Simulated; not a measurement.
# What PBE and r²SCAN cost for LiRh3

The system is a crystal of composition LiRh3. A relaxation of cell and atoms at the r²SCAN level (4 atoms, 20×20×20 k mesh) finished in 7.8 min, on 4 threads of an Arm Neoverse V1.

Starting cell: 4 atoms, space group Imm2, edges of 5.060 Å, angles of 149.5°, 63.9° and 125.4°, 13.26 Å³ per atom. Relaxations of cell and atoms, computed with an electronic-structure code. Settings: no spin polarisation. Hardware for each run: 4 threads of an Arm Neoverse V1.

| Method | Basis | k mesh | Relaxed volume (Å³/atom) | Gap (eV) | Wall time |
| --- | --- | --- | --- | --- | --- |
| PBE | PAW, 420 eV | 8×8×8 | 13.56 | none | 18 s |
| r²SCAN | PAW, 500 eV | 20×20×20 | 13.23 | none | 7.8 min |

No ratio is drawn from the two times, since the runs differ in settings.

The r²SCAN run was launched with `dft run input.yaml --threads 4 --pin off --max-ram 10240MiB --backend cpu --events-out ev --progress --plain --runs-dir out`.

Times are wall-clock times, each measured once on a host shared with other jobs, which makes it rough. The times of the program are those of a development build of December 2026. The results hold for the settings shown, and need not be converged.
